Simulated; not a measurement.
# GeH2OBr at 6 levels of theory: results, times and hardware

GeH2OBr has 5 atoms, and is taken here with a charge of +1 and with spin multiplicity 1. A run at the CCSD(T)/def2-TZVPP level (155 basis functions) needed 55 s, on 2 threads of an Arm Neoverse V2. Every run below took under a minute.

Neighbour distances: Ge–Br 2.81 Å, Ge–O 1.70 Å, Br–H 1.43 Å, O–H 0.96 Å. Single points, run with an electronic-structure code. Settings: def2-TZVPP (155 functions). Hardware for each run: 2 threads of an Arm Neoverse V2.

| Method | Energy (hartree) | Correlation energy (hartree) | HOMO–LUMO gap (eV) | Wall time | Notes |
| --- | --- | --- | --- | --- | --- |
| PBE-D4 | −4726.60159 | – | – | 1.9 s |  |
| r²SCAN-D4 | −4727.30855 | – | – | 4.1 s |  |
| B3LYP-D4 | −4727.45748 | – | – | 3.0 s |  |
| PBE0-D4 | −4726.73383 | – | 6.46 | 2.9 s |  |
| ωB97M-V | −4727.09312 | – | – | 9.5 s |  |
| CCSD(T) | −4724.39320 | −0.77477 | – | 55 s | 19 frozen orbitals |

At the same numerical settings on the same kind of machine, r²SCAN-D4 took about 2.1 times as long as PBE-D4, ωB97M-V about 5.0 times and CCSD(T) about 29 times.

The CCSD(T) run was launched with `dft run in.yaml --threads 2 --pin off --events-out ev --progress --plain --max-ram 4352MiB`.

Each time is the wall time of a single run on a host shared with other jobs, which makes it rough. The times of the program are those of a development build of December 2026. Unless noted, its times include a search for a lower state from other starts. The results hold for the settings shown, and need not be converged.
